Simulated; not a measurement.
# How long does RPA@PBE take for Pt2Si?

Pt2Si has 3 atoms, and is taken here as neutral and with spin multiplicity 5, which need not be its ground state. A run at the RPA@PBE/def2-TZVP level (117 basis functions) finished in 12 s, on 4 threads of an Arm Neoverse V1, building on an earlier run. Every run below took under five minutes.

Neighbour distances: Pt–Si 2.21 to 2.23 Å. Single points, computed with an electronic-structure code. Settings: def2-TZVP (117 functions); unrestricted; core potential; started from an earlier run. Hardware for each run: 4 threads of an Arm Neoverse V1.

| Method | Energy (hartree) | Correlation energy (hartree) | Wall time | Notes |
| --- | --- | --- | --- | --- |
| PBE-D4 | −528.06321 | – | 11 s | no search from other starts |
| revPBE-D4 | −528.24115 | – | 11 s | no search from other starts |
| B97M-V | −527.98390 | – | 70 s | no search from other starts |
| r²SCAN-D4 | −528.18732 | – | 13 s | no search from other starts |
| HF | −525.72897 | – | 4.7 s | no search from other starts |
| PBE0-D4 | −527.96498 | – | 53 s |  |
| ωB97M-V | −527.87490 | – | 92 s | no search from other starts |
| PBE-QIDH | −527.49959 | – | 30 s | 5 frozen orbitals; no search from other starts |
| RPA@PBE | −526.93798 | −1.37979 | 12 s | 5 frozen orbitals; no search from other starts |

No ratio to PBE-D4 is drawn for the higher levels, because of different settings or a start from an earlier run. ⟨S²⟩ of the unrestricted determinant reaches 6.17, against 6.00 for a pure spin state.

The RPA@PBE run was launched with `dft run in.yaml --threads 4 --pin off --events-out ev --progress --plain --max-ram 3916MiB`.

Times are wall-clock times, each measured once on a host shared with other jobs, which makes it rough. The times of the program are those of a development build of December 2026. Unless noted, its times include a search for a lower state from other starts. Results belong to these settings; their convergence is not shown here.
